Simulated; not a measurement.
C6H9N: results and run times by method

C6H9N has 16 atoms, and is taken here with a charge of +1 and with spin multiplicity 2. A run at the CCSD(T)/def2-TZVPP level (343 basis functions) took 57 s, on one NVIDIA H100 GPU and 2 threads of an AMD EPYC 7R13 (Zen 3). Every run below took under a minute.

Neighbour distances: C–N 1.37 Å, C–C 1.37 to 1.48 Å, N–H 1.00 Å, C–H 1.08 to 1.10 Å. Single points, run with an electronic-structure code. Settings: unrestricted. Each run used one NVIDIA H100 GPU and 2 threads of an AMD EPYC 7R13 (Zen 3).

Method     Basis                       Energy (hartree)  Correlation energy (hartree)  Wall time  Notes
PBE-D4     def2-TZVPP (343 functions)  −288.27727        –                             4.9 s
r²SCAN-D4  def2-TZVPP (343 functions)  −288.47902        –                             7.5 s
B3LYP-D4   def2-TZVPP (343 functions)  −288.67041        –                             4.2 s
PBE0-D4    def2-TZVPP (343 functions)  −288.30901        –                             4.2 s
ωB97M-V    def2-TZVPP (343 functions)  −288.51150        –                             6.5 s
B2PLYP     def2-TZVPP (343 functions)  −288.38206        –                             4.6 s      7 frozen orbitals
MP2        def2-QZVPP (669 functions)  −287.99094        −1.20682                      10 s       7 frozen orbitals
CCSD(T)    def2-TZVPP (343 functions)  −288.00902        −1.23755                      57 s       7 frozen orbitals

No ratio to PBE-D4/def2-TZVPP is drawn for the higher levels, because of different settings or searches for a lower state.

The CCSD(T)/def2-TZVPP run was launched with:
    dft run in.yaml --threads 2 --pin off --events-out ev --progress --plain --max-ram 22528MiB --backend cuda --devices 0, --max-vram 18GiB

Times are wall-clock times, each measured once on a host shared with other jobs, which makes it rough. Other jobs may have used the GPU too. The program was a development build of December 2026, and later builds may differ in speed. Unless noted, its times include a search for a lower state from other starts. Results belong to these settings; their convergence is not shown here.
